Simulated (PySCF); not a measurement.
What PBE and CCSD(T) cost for TiH2OCl4

TiH2OCl4 has 8 atoms, and is taken here as neutral and with spin multiplicity 1. A run at the CCSD(T)/def2-SVP level (127 basis functions) finished in 3.2 min in PySCF, on 2 threads of an Intel Xeon Platinum 8259CL (Cascade Lake). Every run below took under five minutes.

Neighbour distances: Ti–Cl 2.18 to 2.22 Å, Ti–O 2.30 Å, O–H 0.96 Å. Single points, run with PySCF 2.14.0. Settings: density fitting. Each run used 2 threads of an Intel Xeon Platinum 8259CL (Cascade Lake).

Method     Basis                       Energy (hartree)  Correlation energy (hartree)  HOMO–LUMO gap (eV)  Dipole (D)  Wall time  Notes
PBE-D4     def2-TZVPP (291 functions)  −2766.05628       –                             3.23                3.64        43 s
SVWN5      def2-TZVPP (291 functions)  −2758.62003       –                             3.16                3.65        33 s
r²SCAN-D4  def2-TZVPP (291 functions)  −2766.91605       –                             3.56                3.79        61 s
B3LYP-D4   def2-TZVPP (291 functions)  −2767.17326       –                             4.90                3.77        35 s
PBE0-D4    def2-TZVPP (291 functions)  −2766.19847       –                             5.39                3.83        38 s
ωB97M-V    def2-TZVPP (291 functions)  −2766.89749       –                             9.68                3.86        2.4 min
B2PLYP     def2-TZVPP (291 functions)  −2766.35567       –                             –                   –           29 s       26 frozen orbitals
MP2        def2-TZVPP (291 functions)  −2764.24866       −1.46511                      –                   –           11 s       26 frozen orbitals
CCSD(T)    def2-SVP (127 functions)    −2763.07119       −1.14526                      –                   –           3.2 min    26 frozen orbitals

At the same numerical settings on the same kind of machine, ωB97M-V/def2-TZVPP took about 3.3 times as long as PBE-D4/def2-TZVPP, B2PLYP/def2-TZVPP about 0.68 times and MP2/def2-TZVPP about 0.25 times. A ratio under one can come from fewer iterations or a quieter host. No ratio to PBE-D4/def2-TZVPP is drawn for CCSD(T)/def2-SVP, since the runs differ in settings.

The CCSD(T)/def2-SVP run was launched with:
    python input.py

Each time is the wall time of a single run on a shared host, where other jobs can slow it. The results hold for the settings shown, and need not be converged.
